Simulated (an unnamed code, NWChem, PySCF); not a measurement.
# What SVWN5 cost for C3H5F

C3H5F (SMILES CC=CF) has 9 atoms, and is taken here as neutral and with spin multiplicity 1.

Neighbour distances: C–F 1.34 Å, C–C 1.32 to 1.49 Å, C–H 1.08 to 1.09 Å. Single points with forces, computed with PySCF 2.14.0. Hardware for each run: 1 thread of an Intel Xeon at 2.5 GHz (Skylake/Cascade Lake).

| Method | Basis | Energy (hartree) | Correlation energy (hartree) | HOMO–LUMO gap (eV) | Dipole (D) | Wall time | Notes |
| --- | --- | --- | --- | --- | --- | --- | --- |
| SVWN5 | pcseg-1 (81 functions) | −215.36212 | – | 5.59 | 1.35 | 30 s |  |
| HF | def2-SVP (81 functions) | −215.75956 | – | 14.89 | 1.68 | 11 s |  |
| B3LYP | 6-31G* (70 functions) | −217.13907 | – | 7.58 | 1.25 | 38 s | Cartesian functions |
| PBE0 | def2-SVP (81 functions) | −216.73933 | – | 7.98 | 1.35 | 44 s |  |
| MP2 | 6-31G (46 functions) | −216.23621 | −0.38618 | – | – | 8.1 s | 4 frozen orbitals |
| MP2 | def2-TZVP (154 functions) | −216.74583 | −0.73238 | – | – | 2.8 min | 4 frozen orbitals |

On like hardware and at like settings, PBE0/def2-SVP took about 3.9 times as long as HF/def2-SVP. No ratio to HF/def2-SVP is drawn for B3LYP/6-31G*, MP2/6-31G or MP2/def2-TZVP, since the runs differ in settings.

Another geometry was used too. Neighbour distances: C–F 1.34 Å, C–C 1.32 to 1.49 Å, C–H 1.09 Å. Single point, computed with PySCF 2.14.0. Settings: aug-pc-1 (137 functions). G₀W₀@r2SCAN took 79 s on 1 thread of an Arm Neoverse V2. Result: HOMO–LUMO gap 9.98 eV.

The GW gap is that between quasiparticle levels.

Another geometry was used too. Neighbour distances: C–F 1.33 Å, C–C 1.33 to 1.49 Å, C–H 1.09 to 1.10 Å. Single points, computed with the unnamed code. Hardware for each run: 2 threads of an Arm Neoverse V2.

| Method | Basis | Energy (hartree) | Correlation energy (hartree) | HOMO–LUMO gap (eV) | Dipole (D) | Notes |
| --- | --- | --- | --- | --- | --- | --- |
| PBE0 | def2-TZVPD (196 functions) | −216.98985 | – | 7.61 | 1.34 | also forces |
| CCSD(T) | def2-TZVP (154 functions) | −216.80637 | −0.79408 | – | – | 4 frozen orbitals |

Another geometry was used too. Neighbour distances: C–F 1.35 Å, C–C 1.32 to 1.50 Å, C–H 1.08 to 1.09 Å. Single points with forces, computed with NWChem 7.3.0. Settings: def2-SVP (81 functions). Hardware for each run: 1 thread of an AMD EPYC 7R13 (Zen 3).

| Method | Energy (hartree) | HOMO–LUMO gap (eV) | Dipole (D) |
| --- | --- | --- | --- |
| SVWN5 | −215.23343 | 5.28 | 1.60 |
| r²SCAN | −216.85202 | 5.80 | 1.67 |
| HF | −215.75410 | – | – |
| PBE0 | −216.73368 | 7.65 | 1.72 |

The CCSD(T)/def2-TZVP run was launched with `dft run input.yaml --threads 2 --pin off --max-ram 4350MiB --events-out events.jsonl --progress --plain --runs-dir runs`.

Times are wall-clock times, each measured once on a shared host, where other jobs can slow it. The unnamed code was a development build of December 2026. The results hold for the settings shown, and need not be converged.
